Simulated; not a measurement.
# Si3H6ClF at 8 levels of theory: results, times and hardware

Si3H6ClF (SMILES F[SiH]([SiH3])[SiH2]Cl) has 11 atoms, and is taken here as neutral and with spin multiplicity 1. A run at the CCSD(T)/def2-TZVPP level (283 basis functions) took 4.0 min, on 4 threads of an Arm Neoverse V1. Every run below took under five minutes.

Neighbour distances: Si–Cl 2.07 Å, Si–Si 2.35 Å, Si–F 1.61 Å, Si–H 1.48 to 1.49 Å. Single points, run with an electronic-structure code. Hardware for each run: 4 threads of an Arm Neoverse V1.

| Method | Basis | Energy (hartree) | Correlation energy (hartree) | HOMO–LUMO gap (eV) | Dipole (D) | Wall time | Notes |
| --- | --- | --- | --- | --- | --- | --- | --- |
| PBE-D4 | def2-TZVPP (283 functions) | −1431.58393 | – | 4.57 | 0.15 | 3.5 s | also forces |
| r²SCAN-D4 | def2-TZVPP (283 functions) | −1432.16831 | – | 5.08 | 0.17 | 7.0 s | also forces |
| B3LYP-D4 | def2-TZVPP (283 functions) | −1432.41811 | – | 6.21 | 0.15 | 8.0 s | also forces |
| PBE0-D4 | def2-TZVPP (283 functions) | −1431.71101 | – | 6.55 | – | 5.0 s |  |
| ωB97X-V | def2-TZVPP (283 functions) | −1432.08099 | – | 10.84 | – | 12 s |  |
| B2PLYP | def2-TZVPP (283 functions) | −1431.76718 | – | – | – | 7.5 s | 21 frozen orbitals |
| MP2 | def2-QZVPP (517 functions) | −1430.35152 | −0.87793 | – | – | 29 s | 21 frozen orbitals |
| CCSD(T) | def2-TZVPP (283 functions) | −1430.33529 | −0.90636 | – | – | 4.0 min | 21 frozen orbitals |

On like hardware and at like settings, r²SCAN-D4/def2-TZVPP took about 2.0 times as long as PBE-D4/def2-TZVPP, and B3LYP-D4/def2-TZVPP about 2.3 times. No ratio to PBE-D4/def2-TZVPP is drawn for the other higher levels, since the runs differ in settings.

The CCSD(T)/def2-TZVPP run was launched with `dft run in.yaml --threads 4 --pin off --events-out ev --progress --plain --max-ram 10444MiB`.

Times are wall-clock times, each measured once on a host shared with other jobs, which makes it rough. The program was a development build of December 2026, and later builds may differ in speed. Unless noted, its times include a search for a lower state from other starts. Results belong to these settings; their convergence is not shown here.
